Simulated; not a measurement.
# What HF and r²SCAN cost for CHFSiZn

CHFSiZn (SMILES [C]#[SiH-][Zn][F]) has 5 atoms, and is taken here with a charge of −1 and with spin multiplicity 2. A run at the r²SCAN-D4/def2-SVPD level (109 basis functions) took 2.4 s, on 2 threads of an Intel Xeon 6975P-C (Granite Rapids). Every run below took under ten seconds.

Neighbour distances: Zn–Si 2.40 Å, Zn–F 2.00 Å, Si–C 1.72 Å, Si–H 1.52 Å. Single points, computed with an electronic-structure code. Settings: unrestricted. Each one ran with 2 threads of an Intel Xeon 6975P-C (Granite Rapids).

| Method | Basis | Energy (hartree) | Wall time | Notes |
| --- | --- | --- | --- | --- |
| r²SCAN-D4 | def2-SVPD (109 functions) | −2206.79416 | 2.4 s | no search from other starts |
| HF | STO-3G (38 functions) | −2178.74232 | 6.3 s |  |

No cost ratio is given, since the runs differ in settings. ⟨S²⟩ of the unrestricted determinant reaches 3.45, against 0.75 for a pure spin state.

The r²SCAN-D4/def2-SVPD run was launched with `dft run input.yaml --threads 2 --pin off --max-ram 4350MiB --events-out events.jsonl --progress --plain --runs-dir runs`.

Each time is the wall time of a single run on a host shared with other jobs, which makes it rough. The times of the program are those of a development build of December 2026. Unless noted, its times include a search for a lower state from other starts. Results belong to these settings; their convergence is not shown here.
